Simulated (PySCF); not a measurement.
# What BP86 and r²SCAN cost for C2H6O2Tb

C2H6O2Tb has 11 atoms, and is taken here with a charge of +2 and with spin multiplicity 1. A run at the r²SCAN level (116 basis functions) needed 14 s in PySCF, on 2 threads of an Arm Neoverse V1, building on an earlier run. Every run below took under a minute.

Neighbour distances: Tb–O 1.86 Å, Tb–C 3.29 Å, C–O 1.45 Å, C–H 1.10 Å. Single points with forces, run with PySCF 2.14.0. Settings: Tb lcecp-2-SVP with ECP53, O def2-SVP, C def2-SVP, H def2-SVP (116 functions); density fitting; 7 f electrons in the core, outside the multiplicity; started from an earlier run. Each one ran with 2 threads of an Arm Neoverse V1.
- BP86: 9.9 s; energy −272.92649 hartree, HOMO–LUMO gap 2.88 eV
- r²SCAN: 14 s; energy −272.74598 hartree, HOMO–LUMO gap 3.36 eV

No cost ratio is given, because of a start from an earlier run.

The r²SCAN run was launched with `OMP_NUM_THREADS=2 python run.py`.

Each time is the wall time of a single run on a shared host, where other jobs can slow it. Results belong to these settings; their convergence is not shown here.
